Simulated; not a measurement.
# How long does CCSD(T) take for C5H5BrN2?

C5H5BrN2 (SMILES Cc1ncncc1Br) has 13 atoms, and is taken here as neutral and with spin multiplicity 1. A run at the CCSD(T)/def2-SVP level (155 basis functions) finished in 74 s, on 4 threads of an Arm Neoverse V1. Every run below took under five minutes.

Neighbour distances: C–Br 1.90 Å, C–N 1.33 to 1.34 Å, C–C 1.40 to 1.50 Å, C–H 1.10 Å. Single points, computed with an electronic-structure code. Each one ran with 4 threads of an Arm Neoverse V1.
- PBE0 (def2-SVPD, 221 functions; also forces): 8.4 s; energy −2876.03688 hartree, HOMO–LUMO gap 6.09 eV, dipole 1.35 D
- MP2 (def2-TZVPP, 335 functions; 16 frozen orbitals): 16 s; energy −2875.13087 hartree, correlation energy −1.46140 hartree
- CCSD(T) (def2-SVP, 155 functions; 16 frozen orbitals): 74 s; energy −2874.30375 hartree, correlation energy −1.28713 hartree

No ratio to PBE0/def2-SVPD is drawn for MP2/def2-TZVPP or CCSD(T)/def2-SVP, since the runs differ in settings.

Another geometry was used too. Neighbour distances: C–Br 1.90 Å, C–N 1.32 to 1.33 Å, C–C 1.39 to 1.49 Å, C–H 1.08 to 1.09 Å. Single point, computed with an electronic-structure code. Settings: def2-SVP (155 functions); no search from other starts. r²SCAN-D4 took 2.8 s on 4 threads of an Arm Neoverse V1. Result: energy −2876.48556 hartree.

The CCSD(T)/def2-SVP run was launched with `dft run input.yaml --threads 4 --pin off --max-ram 7830MiB --events-out events.jsonl --progress --plain --runs-dir runs`.

Each time is the wall time of a single run on a host shared with other jobs, which makes it rough. The program was a development build of December 2026, and later builds may differ in speed. Unless noted, its times include a search for a lower state from other starts. The results hold for the settings shown, and need not be converged.
